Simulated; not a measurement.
# How long does HSE06 take for CdSnSb2?

The system is a crystal of composition CdSnSb2. A run at the HSE06 level (8 atoms, 4×2×2 k mesh) finished in 1.9 min, on one NVIDIA H100 GPU and 2 threads of an AMD EPYC 7R13 (Zen 3). Every run below took under five minutes.

Cell: 8 atoms, space group Pmn2_1, edges of 4.661, 9.252 and 6.536 Å, angles of 90°, 35.23 Å³ per atom. Single points with forces, stress and bands on a path, run with an electronic-structure code. Settings: no spin polarisation.

| Method | Basis | k mesh | Gap (eV) | Pressure (GPa) | Largest force (eV/Å) | Wall time | Hardware | Notes |
| --- | --- | --- | --- | --- | --- | --- | --- | --- |
| PBE | PAW, 420 eV | 6×4×4 | none | 1.3 | 0.104 | 67 s | 2 threads, AMD EPYC 7R13 (Zen 3) | also fields on a grid |
| r²SCAN | PAW, 500 eV | 6×4×4 | none | 0.0 | 0.005 | 53 s | 2 threads, AMD EPYC 7R13 (Zen 3) |  |
| HSE06 | PAW, 420 eV | 4×2×2 | none | 0.1 | 0.133 | 1.9 min | 1 × NVIDIA H100 + 2 threads, AMD EPYC 7R13 (Zen 3) |  |

No ratio to PBE is drawn for r²SCAN or HSE06, since the runs differ in hardware or settings.

Starting cell: 8 atoms, space group Pmn2_1, edges of 4.721, 9.353 and 6.599 Å, angles of 90°, 36.42 Å³ per atom. Relaxation of cell and atoms, computed with an electronic-structure code. Further output: fields on a grid. Settings: plane waves to 500 eV with PAW; a 6×4×4 k mesh; no spin polarisation. r²SCAN took 3.9 min on 2 threads of an AMD EPYC 7R13 (Zen 3). Result: relaxed volume 35.23 Å³/atom, no gap.

The r²SCAN (relaxation) run was launched with `dft run input.yaml --threads 2 --pin off --max-ram 20275MiB --backend cpu --events-out ev --progress --plain --runs-dir out`.

Each time is the wall time of a single run on a host shared with other jobs, which makes it rough. Other jobs may have used the GPU too. The times of the program are those of a development build of December 2026. The 4×2×2 mesh is coarse, and a denser one would cost more. The results hold for the settings shown, and need not be converged.
